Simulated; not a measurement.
# The cost of calculations on C4H9PS

C4H9PS (SMILES CC1CC[PH]1=S) has 15 atoms, and is taken here as neutral and with spin multiplicity 1. A run at the CCSD(T)/def2-SVP level (137 basis functions) needed 18 s, on 4 threads of an Arm Neoverse V2. Every run below took under a minute.

Neighbour distances include: P–S 1.95 Å, C–P 1.87 to 1.89 Å, C–C 1.52 to 1.56 Å, P–H 1.44 Å. Single points, run with an electronic-structure code. Each one ran with 4 threads of an Arm Neoverse V2.
- MP2 (def2-TZVPP, 334 functions; 14 frozen orbitals): 12 s; energy −896.08391 hartree, correlation energy −1.02158 hartree
- CCSD(T) (def2-SVP, 137 functions; 14 frozen orbitals): 18 s; energy −895.54328 hartree, correlation energy −0.91785 hartree

No ratio is drawn from the two times, since the runs differ in settings.

Another geometry was used too. Neighbour distances include: P–S 1.93 Å, C–P 1.86 to 1.88 Å, C–C 1.51 to 1.55 Å, P–H 1.40 Å. Single point, run with an electronic-structure code. Settings: def2-SVP (137 functions); no search from other starts. r²SCAN-D4 took 1.9 s on 4 threads of an Arm Neoverse V2. Result: energy −896.89336 hartree.

The CCSD(T)/def2-SVP run was launched with `dft run input.yaml --threads 4 --pin off --max-ram 7830MiB --events-out events.jsonl --progress --plain --runs-dir runs`.

Each time is the wall time of a single run on a host shared with other jobs, which makes it rough. The times of the program are those of a development build of December 2026. Unless noted, its times include a search for a lower state from other starts. The results hold for the settings shown, and need not be converged.
